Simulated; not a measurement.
# Timings for Si3O2: PBE, CCSD(T) and more

Si3O2 has 5 atoms, and is taken here as neutral and with spin multiplicity 1. A run at the CCSD(T)/def2-TZVPP level (188 basis functions) needed 30 s, on 4 threads of an Arm Neoverse V2, building on an earlier run.

Neighbour distances: Si–Si 2.32 Å, Si–O 1.54 to 1.78 Å. Single points, run with an electronic-structure code. Settings: no search from other starts; started from an earlier run. Hardware for each run: 4 threads of an Arm Neoverse V2.

| Method | Basis | Energy (hartree) | Correlation energy (hartree) | HOMO–LUMO gap (eV) | Dipole (D) | Wall time | Notes |
| --- | --- | --- | --- | --- | --- | --- | --- |
| LDA | def2-TZVP (173 functions) | −1014.48490 | – | 0.40 | – | 0.60 s |  |
| PBE-D4 | def2-TZVP (173 functions) | −1018.40827 | – | 0.43 | 5.74 | 1.2 s | also forces |
| r²SCAN-D4 | def2-TZVP (173 functions) | −1018.82412 | – | 0.58 | – | 2.1 s |  |
| PBE0-D4 | def2-TZVP (173 functions) | −1018.44717 | – | 1.67 | – | 2.3 s |  |
| r²SCAN0-D4 | def2-TZVP (173 functions) | −1018.76538 | – | 1.75 | – | 2.7 s |  |
| r²SCANh-D4 | def2-TZVP (173 functions) | −1018.79989 | – | 1.05 | – | 2.6 s |  |
| MP2 | def2-TZVP (173 functions) | −1017.30838 | −0.78149 | – | – | 4.0 s | 17 frozen orbitals |
| CCSD(T) | def2-TZVPP (188 functions) | −1017.37665 | −0.84941 | – | – | 30 s | 17 frozen orbitals |

No ratio to PBE-D4/def2-TZVP is drawn for the higher levels, since the runs differ in settings. The T1 diagnostic reaches 0.049, so coupled cluster is less dependable here than usual.

The CCSD(T)/def2-TZVPP run was launched with `dft run in.yaml --threads 4 --pin off --events-out ev --progress --plain --max-ram 4787MiB`.

Times are wall-clock times, each measured once on a shared host, where other jobs can slow it. The program was a development build of December 2026, and later builds may differ in speed. Results belong to these settings; their convergence is not shown here.
